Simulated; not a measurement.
# C2H7ClSi2: results and run times by method

C2H7ClSi2 (SMILES [SiH3]C1(Cl)C[SiH2]1) has 12 atoms, and is taken here as neutral and with spin multiplicity 1. A run at the CCSD(T)/def2-TZVPP level (286 basis functions) finished in 3.9 min, on 4 threads of an Arm Neoverse V1. Every run below took under five minutes.

Neighbour distances include: C–Cl 1.78 Å, Si–C 1.85 to 1.86 Å, C–C 1.54 Å, Si–H 1.47 to 1.49 Å. Single points, computed with an electronic-structure code. Hardware for each run: 4 threads of an Arm Neoverse V1.

| Method | Basis | Energy (hartree) | Correlation energy (hartree) | HOMO–LUMO gap (eV) | Dipole (D) | Wall time | Notes |
| --- | --- | --- | --- | --- | --- | --- | --- |
| PBE-D4 | def2-TZVPP (286 functions) | −1119.03133 | – | 4.54 | 1.70 | 3.6 s | also forces |
| r²SCAN-D4 | def2-TZVPP (286 functions) | −1119.49232 | – | 4.99 | 1.83 | 7.0 s | also forces |
| B3LYP-D4 | def2-TZVPP (286 functions) | −1119.70212 | – | 6.14 | 1.87 | 7.5 s | also forces |
| PBE0-D4 | def2-TZVPP (286 functions) | −1119.13826 | – | 6.55 | – | 4.9 s |  |
| ωB97X-V | def2-TZVPP (286 functions) | −1119.44360 | – | 10.81 | – | 11 s |  |
| B2PLYP | def2-TZVPP (286 functions) | −1119.17106 | – | – | – | 8.0 s | 17 frozen orbitals |
| MP2 | def2-QZVPP (534 functions) | −1118.05599 | −0.83732 | – | – | 43 s | 17 frozen orbitals |
| CCSD(T) | def2-TZVPP (286 functions) | −1118.06244 | −0.87819 | – | – | 3.9 min | 17 frozen orbitals |

With matching settings and hardware, r²SCAN-D4/def2-TZVPP took about 2.0 times as long as PBE-D4/def2-TZVPP, and B3LYP-D4/def2-TZVPP about 2.1 times. No ratio to PBE-D4/def2-TZVPP is drawn for the other higher levels, since the runs differ in settings.

The CCSD(T)/def2-TZVPP run was launched with `dft run in.yaml --threads 4 --pin off --events-out ev --progress --plain --max-ram 10444MiB`.

Times are wall-clock times, each measured once on a host shared with other jobs, which makes it rough. The times of the program are those of a development build of December 2026. Unless noted, its times include a search for a lower state from other starts. Results belong to these settings; their convergence is not shown here.
